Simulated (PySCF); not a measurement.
# How long does CAM-B3LYP take for C7H15N?

C7H15N (SMILES CC1CCN(C)CC1) has 23 atoms, and is taken here as neutral and with spin multiplicity 1. A TDDFT calculation at the CAM-B3LYP/def2-SVPD level (280 basis functions) needed 67 s in PySCF, on 1 thread of an Arm Neoverse V1. Every run below took under five minutes.

Neighbour distances: C–N 1.44 to 1.45 Å, C–C 1.52 to 1.53 Å, C–H 1.10 to 1.11 Å. TDDFT calculation with polarisability, run with PySCF 2.14.0 (with in-house routines). Settings: def2-SVPD (280 functions); density fitting. CAM-B3LYP (6 singlets) took 67 s on 1 thread of an Arm Neoverse V1. Result: lowest singlet excitation 5.75 eV, HOMO–LUMO gap 8.54 eV.

The geometry is the same as above. Single point, run with PySCF 2.14.0 (with in-house routines). Settings: ma-def2-SVP (219 functions); density fitting; continuum solvent, acetonitrile. ωB97X-D3(BJ) took 19 s on 1 thread of an Arm Neoverse V1. Result: energy −330.49287 hartree, HOMO–LUMO gap 10.11 eV, dipole 1.21 D.

Each time is the wall time of a single run on a shared host, where other jobs can slow it. Results belong to these settings; their convergence is not shown here.
